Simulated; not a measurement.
# What HF and r²SCAN cost for C3H9ISn

C3H9ISn (SMILES C[CH](C)[SnH2][I]) has 14 atoms, and is taken here as neutral and with spin multiplicity 1. A run at the r²SCAN-D4/def2-SVP level (139 basis functions) finished in 4.5 s, on 2 threads of an Arm Neoverse V1.

Neighbour distances include: Sn–I 2.67 Å, Sn–C 2.23 Å, C–C 1.51 Å, Sn–H 1.71 to 1.72 Å. Single points, computed with an electronic-structure code. Hardware for each run: 2 threads of an Arm Neoverse V1.
- r²SCAN-D4 (def2-SVP, 139 functions; no search from other starts; core potential): 4.5 s; energy −631.78932 hartree
- HF (STO-3G, 78 functions): 1.5 s; energy −12931.53870 hartree

No ratio is drawn from the two times, since the runs differ in settings.

The r²SCAN-D4/def2-SVP run was launched with `dft run input.yaml --threads 2 --pin off --max-ram 4350MiB --events-out events.jsonl --progress --plain --runs-dir runs`.

Times are wall-clock times, each measured once on a host shared with other jobs, which makes it rough. The program was a development build of December 2026, and later builds may differ in speed. Unless noted, its times include a search for a lower state from other starts. The results hold for the settings shown, and need not be converged.
